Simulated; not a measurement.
# Timings for Cd2O2: PBE, RPA@PBE and more

Cd2O2 has 4 atoms, and is taken here with a charge of +1 and with spin multiplicity 2. A run at the RPA@PBE/def2-TZVP level (142 basis functions) took 4.7 s, on 4 threads of an Arm Neoverse V1, building on an earlier run. Every run below took under ten seconds.

Neighbour distances: Cd–Cd 2.81 Å, O–O 1.22 Å. No bond of normal length joins Cd2 and O2, which come within 2.67 Å. Single points, computed with an electronic-structure code. Settings: def2-TZVP (142 functions); unrestricted; no search from other starts; core potential; started from an earlier run. Each run used 4 threads of an Arm Neoverse V1.

| Method | Energy (hartree) | Correlation energy (hartree) | Wall time | Notes |
| --- | --- | --- | --- | --- |
| LDA | −484.04798 | – | 1.2 s |  |
| PBE-D4 | −485.56800 | – | 2.7 s |  |
| r²SCAN-D4 | −485.73623 | – | 5.5 s |  |
| HF | −483.19893 | – | 3.8 s |  |
| BHLYP-D4 | −485.43324 | – | 3.1 s |  |
| PBE0-D4 | −485.52139 | – | 3.6 s | also forces |
| ωB97X-V | −485.56284 | – | 7.5 s |  |
| MP2 | −484.60716 | −1.40822 | 2.5 s | 2 frozen orbitals |
| RPA@PBE | −485.06638 | −1.97950 | 4.7 s | 2 frozen orbitals |

No ratio to PBE-D4 is drawn for the higher levels, because of different settings or a start from an earlier run. ⟨S²⟩ of the unrestricted determinant reaches 1.84, against 0.75 for a pure spin state.

The RPA@PBE run was launched with `dft run in.yaml --threads 4 --pin off --events-out ev --progress --plain --max-ram 3916MiB`.

Times are wall-clock times, each measured once on a shared host, where other jobs can slow it. The times of the program are those of a development build of December 2026. The results hold for the settings shown, and need not be converged.
